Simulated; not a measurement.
# CH6AsCuO at 3 levels of theory: results, times and hardware

CH6AsCuO has 10 atoms, and is taken here with a charge of +1 and with spin multiplicity 2. A run at the PBE0-D4/def2-TZVP level (191 basis functions) took 27 s, on 4 threads of an Arm Neoverse N1, building on an earlier run. Every run below took under a minute.

Neighbour distances include: Cu–As 2.22 Å, Cu–O 1.77 Å, C–O 1.38 Å, As–H 1.51 Å. Single points, run with an electronic-structure code. Settings: def2-TZVP (191 functions); unrestricted; no search from other starts; started from an earlier run. Each one ran with 4 threads of an Arm Neoverse N1.
- PBE-D4: 8.0 s; energy −3992.39451 hartree
- r²SCAN-D4: 32 s; energy −3993.02470 hartree
- PBE0-D4: 27 s; energy −3992.45440 hartree

No ratio to PBE-D4 is drawn for r²SCAN-D4 or PBE0-D4, because of a start from an earlier run.

The PBE0-D4 run was launched with `dft run in.yaml --threads 4 --pin off --events-out ev --progress --plain --max-ram 3916MiB`.

Each time is the wall time of a single run on a host shared with other jobs, which makes it rough. The times of the program are those of a development build of December 2026. Results belong to these settings; their convergence is not shown here.
